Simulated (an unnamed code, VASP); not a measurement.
# RbLuS2O8 at 2 levels of theory: results, times and hardware

The system is a periodic cell of composition RbLuS2O8. A run at the r²SCAN level (24 atoms, 3×5×3 k mesh) needed 2.3 min in the unnamed code, on 1 thread of an Arm Neoverse V2.

Cell: 24 atoms, space group P2/c, edges of 8.905, 5.117 and 7.715 Å, angles of 90°, 95.3° and 90°, 14.58 Å³ per atom. Single points with forces, stress, populations and field gradients, run with the unnamed code. Settings: a 3×5×3 k mesh; no spin polarisation. Each one ran with 1 thread of an Arm Neoverse V2.
- PBE (plane waves to 420 eV with PAW): 78 s; gap 5.90 eV, pressure 2.0 GPa, largest force 0.305 eV/Å
- r²SCAN (plane waves to 500 eV with PAW): 2.3 min; gap 6.59 eV, pressure −2.8 GPa, largest force 0.519 eV/Å

No ratio is drawn from the two times, since the runs differ in settings.

The cell is the same as above. Single point with forces, stress and field gradients, run with VASP 6.6.1. Settings: plane waves to 580 eV with PAW (Lu, O, Rb_sv, S); a 3×5×3 k mesh; no spin polarisation. r²SCAN result: gap 6.57 eV, pressure −3.5 GPa, largest force 0.751 eV/Å.

The forces show that the atoms are well away from equilibrium.

The r²SCAN (unnamed code) run was launched with `dft run input.yaml --threads 1 --pin off --max-ram 2560MiB --backend cpu --events-out ev --progress --plain --runs-dir out`.

Each time is the wall time of a single run on a shared host, where other jobs can slow it. The unnamed code was a development build of December 2026, and later builds may differ in speed. Gaps are read on the k mesh, which can miss the band edges. The results hold for the settings shown, and need not be converged.
